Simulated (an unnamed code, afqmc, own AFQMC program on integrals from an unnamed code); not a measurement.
# CH3F2STa at 16 levels of theory: results, times and hardware

CH3F2STa (SMILES [CH3][Ta]([F])([F])=[S]) has 8 atoms, and is taken here as neutral and with spin multiplicity 1. A run at the CCSD(T)/def2-TZVPP level (233 basis functions) finished in 3.4 min in the unnamed code, on 4 threads of an Arm Neoverse V2.

Neighbour distances: Ta–S 2.15 Å, Ta–F 1.86 Å, Ta–C 2.13 Å, C–H 1.09 to 1.10 Å. Single points, run with the unnamed code. Settings: core potential. Hardware for each run: 4 threads of an Arm Neoverse V2.

| Method | Basis | Energy (hartree) | Correlation energy (hartree) | HOMO–LUMO gap (eV) | Dipole (D) | Wall time | Notes |
| --- | --- | --- | --- | --- | --- | --- | --- |
| LDA | def2-TZVPP (233 functions) | −692.03490 | – | 3.78 | – | 1.2 s |  |
| revPBE-D4 | def2-TZVPP (233 functions) | −695.08014 | – | 3.88 | – | 2.0 s |  |
| B97M-V | def2-TZVPP (233 functions) | −694.98524 | – | 4.34 | – | 9.0 s |  |
| r²SCAN-D4 | def2-TZVPP (233 functions) | −695.05619 | – | 4.28 | 2.67 | 5.5 s | also forces |
| HSE06-D4 | def2-TZVPP (233 functions) | −694.74281 | – | 5.13 | – | 3.1 s |  |
| PBE0-D4 | def2-TZVPP (233 functions) | −694.76162 | – | 5.91 | – | 2.7 s |  |
| ωB97X-V | def2-TZVPP (233 functions) | −694.97094 | – | 10.32 | – | 8.0 s |  |
| PBE-QIDH | def2-TZVPP (233 functions) | −694.55101 | – | – | – | 5.5 s | 8 frozen orbitals |
| MP2 | def2-QZVPP (412 functions) | −694.14733 | −1.38415 | – | – | 14 s | 8 frozen orbitals |
| RPA@PBE | def2-TZVPP (233 functions) | −694.55726 | −1.90373 | – | – | 5.5 s | 8 frozen orbitals |
| CCSD(T) | def2-TZVPP (233 functions) | −694.05655 | −1.31639 | – | – | 3.4 min | 8 frozen orbitals |

At the same numerical settings on the same kind of machine, PBE-QIDH/def2-TZVPP took about 4.6 times as long as LDA/def2-TZVPP, RPA@PBE/def2-TZVPP about 4.6 times and CCSD(T)/def2-TZVPP about 170 times. No ratio to LDA/def2-TZVPP is drawn for r²SCAN-D4/def2-TZVPP or MP2/def2-QZVPP, since the runs differ in settings.

Another geometry was used too. Neighbour distances: Ta–S 2.15 Å, Ta–F 1.87 Å, Ta–C 2.12 Å, C–H 1.10 to 1.11 Å. Single points, run with the unnamed code. Settings: core potential. Hardware for each run: one NVIDIA H100 GPU and 1 thread of an AMD EPYC 7R13 (Zen 3).

| Method | Basis | Energy (hartree) | Correlation energy (hartree) | Wall time | Notes |
| --- | --- | --- | --- | --- | --- |
| PBE | def2-TZVP (188 functions) | −694.76838 | – | 6.5 s | unrestricted |
| r²SCAN | def2-TZVP (188 functions) | −695.04803 | – | 4.3 s | unrestricted |
| PBE0 | def2-TZVP (188 functions) | −694.74899 | – | 4.1 s | unrestricted |
| B2PLYP | def2-TZVP (188 functions) | −694.68957 | – | 4.4 s | 12 frozen orbitals; unrestricted |
| CCSD(T) | def2-TZVPP (233 functions) | −693.83012 | −1.09125 | 6.0 s | 12 frozen orbitals |

No ratio to PBE/def2-TZVP is drawn for the higher levels, because of different settings or searches for a lower state.

The geometry is the same as just above. Single point, run with afqmc (an in-house AFQMC program). Settings: def2-SVP (107 functions); 32 correlated electrons; integrals made beforehand. AFQMC/CISD (phaseless, with the CISD trial state; statistical error 0.42 millihartree) result: energy −693.13344 hartree.

The CCSD(T)/def2-TZVPP (CPU) run was launched with `dft run in.yaml --threads 4 --pin off --events-out ev --progress --plain --max-ram 10444MiB`.

Times are wall-clock times, each measured once on a shared host, where other jobs can slow it. Other jobs may have used the GPU too. The unnamed code was a development build of December 2026, and later builds may differ in speed. Unless noted, its times include a search for a lower state from other starts. The results hold for the settings shown, and need not be converged.
